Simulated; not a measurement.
# Timings for Ge6H12: PBE, RPA@r²SCAN and more

Ge6H12 has 18 atoms, and is taken here with a charge of +1 and with spin multiplicity 2. A run at the RPA@r²SCAN/def2-SVP level (252 basis functions) finished in 65 s, on 4 threads of an Arm Neoverse V1. Every run below took under five minutes.

Neighbour distances: Ge–Ge 2.42 Å, Ge–H 1.54 Å. Single points, run with an electronic-structure code. Settings: def2-SVP (252 functions); unrestricted; no search from other starts. Hardware for each run: 4 threads of an Arm Neoverse V1.
- PBE-D4: 43 s; energy −12465.51306 hartree
- B97M-V (started from an earlier run): 2.8 min; energy −12465.08918 hartree

No cost ratio is given, since the runs differ in settings.

Another geometry was used too. Neighbour distances: Ge–Ge 2.39 to 2.47 Å, Ge–H 1.49 to 1.61 Å. The geometry need not be a minimum. Single point, computed with an electronic-structure code. Settings: def2-SVP (252 functions); unrestricted; no search from other starts. RPA@r²SCAN (54 frozen orbitals) took 65 s on 4 threads of an Arm Neoverse V1. Result: energy −12459.29504 hartree, correlation energy −2.06861 hartree.

The RPA@r²SCAN run was launched with `dft run in.yaml --threads 4 --pin off --events-out ev --progress --plain --max-ram 4787MiB`.

Each time is the wall time of a single run on a shared host, where other jobs can slow it. The program was a development build of December 2026, and later builds may differ in speed. Results belong to these settings; their convergence is not shown here.
